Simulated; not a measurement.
# BGeSiH2F at 2 levels of theory: results, times and hardware

BGeSiH2F (SMILES B[Si]#[Ge][F]) has 6 atoms, and is taken here as neutral and with spin multiplicity 3, which need not be its ground state. A run at the r²SCAN-D4/def2-SVP level (88 basis functions) took 1.7 s, on 2 threads of an Intel Xeon Platinum 8488C (Sapphire Rapids). Every run below took under ten seconds.

Neighbour distances: Ge–Si 2.37 Å, Ge–F 1.88 Å, B–Si 1.90 Å, B–H 1.18 Å. Single points, computed with an electronic-structure code. Settings: unrestricted. Each one ran with 2 threads of an Intel Xeon Platinum 8488C (Sapphire Rapids).

| Method | Basis | Energy (hartree) | Wall time | Notes |
| --- | --- | --- | --- | --- |
| r²SCAN-D4 | def2-SVP (88 functions) | −2491.76931 | 1.7 s | no search from other starts |
| HF | STO-3G (39 functions) | −2460.77599 | 1.2 s |  |

No ratio is drawn from the two times, since the runs differ in settings.

The r²SCAN-D4/def2-SVP run was launched with `dft run input.yaml --threads 2 --pin off --max-ram 4350MiB --events-out events.jsonl --progress --plain --runs-dir runs`.

Each time is the wall time of a single run on a host shared with other jobs, which makes it rough. The times of the program are those of a development build of December 2026. Unless noted, its times include a search for a lower state from other starts. Results belong to these settings; their convergence is not shown here.
